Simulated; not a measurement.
How long does HSE06 take for Mo17BiHS36?

The system is a supercell of composition Mo17BiHS36 with a charge of −1 per cell. A run at the HSE06 level (55 atoms, 1×1×1 shifted k mesh) finished in 4.4 min, on 8 threads of an Intel Xeon 6975P-C (Granite Rapids), building on an earlier run. Every run below took under five minutes.

Cell: 55 atoms, edges of 9.367, 9.367 and 12.083 Å, angles of 90°, 90° and 120°, 16.69 Å³ per atom. Single points with forces, computed with an electronic-structure code. Settings: a 1×1×1 shifted k mesh; spin-polarised; total moment held. Each run used 8 threads of an Intel Xeon 6975P-C (Granite Rapids).

Method  Basis                         Gap (eV)  Largest force (eV/Å)  Net moment (μB)  Wall time  Notes
LDA     PAW (an earlier set), 420 eV  0.11      0.453                 1.00             13 s
PBE     PAW (an earlier set), 550 eV  0.18      0.016                 1.00             17 s
r²SCAN  PAW (an earlier set), 500 eV  0.32      0.364                 1.00             30 s
HSE06   PAW (an earlier set), 420 eV  –         0.632                 –                4.4 min    started from an earlier run; also populations, field gradients and analysis of states

No ratio to PBE is drawn for r²SCAN or HSE06, since the runs differ in settings. At one k point in this cell, the results of HSE06 may be off.

The HSE06 run was launched with:
    dft run input.yaml --threads 8 --pin off --max-ram 18841MiB --backend cpu --events-out ev --progress --plain --runs-dir out

Each time is the wall time of a single run on a host shared with other jobs, which makes it rough. The program was a development build of December 2026, and later builds may differ in speed. With spin, its times can include a search for a lower state. Gaps lie between the cell's highest filled and lowest empty level on the k mesh. The 1×1×1 mesh is coarse, and a denser one would cost more. Results belong to these settings; their convergence is not shown here.
